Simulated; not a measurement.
# CH2ClGeSi at 2 levels of theory: results, times and hardware

CH2ClGeSi has 6 atoms, and is taken here with a charge of +1 and with spin multiplicity 1. A run at the r²SCAN-D4/def2-SVP level (92 basis functions) needed 1.7 s, on 2 threads of an Arm Neoverse V2. Every run below took under ten seconds.

Neighbour distances include: Ge–Cl 2.08 Å, Ge–C 2.21 Å, Si–C 1.73 Å, Si–H 1.45 Å. Single points, computed with an electronic-structure code. Hardware for each run: 2 threads of an Arm Neoverse V2.
- r²SCAN-D4 (def2-SVP, 92 functions; no search from other starts): 1.7 s; energy −2865.02954 hartree, HOMO–LUMO gap 2.35 eV
- HF (STO-3G, 43 functions): 0.26 s; energy −2830.18676 hartree

No cost ratio is given, since the runs differ in settings.

The r²SCAN-D4/def2-SVP run was launched with `dft run input.yaml --threads 2 --pin off --max-ram 4350MiB --events-out events.jsonl --progress --plain --runs-dir runs`.

Times are wall-clock times, each measured once on a host shared with other jobs, which makes it rough. The times of the program are those of a development build of December 2026. Unless noted, its times include a search for a lower state from other starts. The results hold for the settings shown, and need not be converged.
